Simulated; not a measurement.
# What PBE and CCSDT(Q) cost for ZrN2

ZrN2 has 3 atoms, and is taken here with a charge of +1 and with spin multiplicity 4, which need not be its ground state. A run at the CCSDT(Q)/def2-SVP level (59 basis functions) finished in 16 s, on one NVIDIA H100 GPU and 2 threads of an AMD EPYC 7R13 (Zen 3). Every run below took under a minute.

Neighbour distances: Zr–N 2.07 Å, N–N 1.13 Å. Single points, run with an electronic-structure code. Settings: def2-SVP (59 functions); unrestricted; core potential.

| Method | Energy (hartree) | Correlation energy (hartree) | Wall time | Hardware | Notes |
| --- | --- | --- | --- | --- | --- |
| PBE | −156.01883 | – | 27 s | 1 thread, AMD EPYC 7R13 (Zen 3) |  |
| r²SCAN | −156.09071 | – | 39 s | 1 thread, AMD EPYC 7R13 (Zen 3) |  |
| HF | −155.08287 | – | 5.5 s | 1 thread, AMD EPYC 7R13 (Zen 3) |  |
| B3LYP | −156.13524 | – | 27 s | 1 thread, AMD EPYC 7R13 (Zen 3) |  |
| PBE0 | −155.99011 | – | 23 s | 1 thread, AMD EPYC 7R13 (Zen 3) |  |
| ωB97M-V | −156.00902 | – | 36 s | 1 thread, AMD EPYC 7R13 (Zen 3) |  |
| B2PLYP | −155.86656 | – | 14 s | 1 thread, AMD EPYC 7R13 (Zen 3) | 6 frozen orbitals |
| RPA@PBE | −155.59002 | −0.55201 | 26 s | 1 thread, AMD EPYC 7R13 (Zen 3) | 6 frozen orbitals |
| CCSD(T) | −155.43873 | −0.35586 | 44 s | 1 thread, AMD EPYC 7R13 (Zen 3) | 6 frozen orbitals |
| CCSDT(Q) | −155.44172 | −0.35886 | 16 s | 1 × NVIDIA H100 + 2 threads, AMD EPYC 7R13 (Zen 3) | 6 frozen orbitals |

No ratio to PBE is drawn for the higher levels, because of different hardware or searches for a lower state. ⟨S²⟩ of the unrestricted determinant reaches 3.97, against 3.75 for a pure spin state. CCSDT(Q) lies 2.99 millihartree below CCSD(T). The T1 diagnostic reaches 0.050, so coupled cluster is less dependable here than usual.

The CCSDT(Q) run was launched with `dft run in.yaml --threads 2 --pin off --events-out ev --progress --plain --max-ram 16896MiB --backend cuda --devices 0, --max-vram 18GiB`.

Times are wall-clock times, each measured once on a host shared with other jobs, which makes it rough. Other jobs may have used the GPU too. The times of the program are those of a development build of December 2026. Unless noted, its times include a search for a lower state from other starts. Results belong to these settings; their convergence is not shown here.
